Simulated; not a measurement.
# MgSi63C63 at 3 levels of theory: results, times and hardware

The system is a supercell of composition MgSi63C63. A run at the HSE06 level (127 atoms, 1×1×1 shifted k mesh) needed 49 s, on one NVIDIA H100 GPU and 4 threads of an AMD EPYC 7R13 (Zen 3), building on an earlier run. Every run below took under a minute.

Cell: 127 atoms, edges of 12.388 Å, angles of 60°, 10.58 Å³ per atom. Single points with forces, run with an electronic-structure code. Settings: no spin polarisation. Each run used one NVIDIA H100 GPU and 4 threads of an AMD EPYC 7R13 (Zen 3).

| Method | Basis | k mesh | Gap (eV) | Largest force (eV/Å) | Wall time | Notes |
| --- | --- | --- | --- | --- | --- | --- |
| PBE | PAW (an earlier set), 420 eV | 2×2×2 shifted | 1.28 | 0.147 | 52 s | started from an earlier run; also populations and analysis of states |
| r²SCAN | PAW (an earlier set), 500 eV | 2×2×2 shifted | 1.48 | 0.184 | 12 s |  |
| HSE06 | PAW (an earlier set), 420 eV | 1×1×1 shifted | 2.16 | 0.277 | 49 s | started from an earlier run; also populations and analysis of states |

No ratio to PBE is drawn for r²SCAN or HSE06, since the runs differ in settings. A busy host probably lengthened the run of PBE.

Times are wall-clock times, each measured once on a shared host, where other jobs can slow it. Other jobs may have used the GPU too. The times of the program are those of a development build of December 2026. Gaps lie between the cell's highest filled and lowest empty level on the k mesh. Results belong to these settings; their convergence is not shown here.
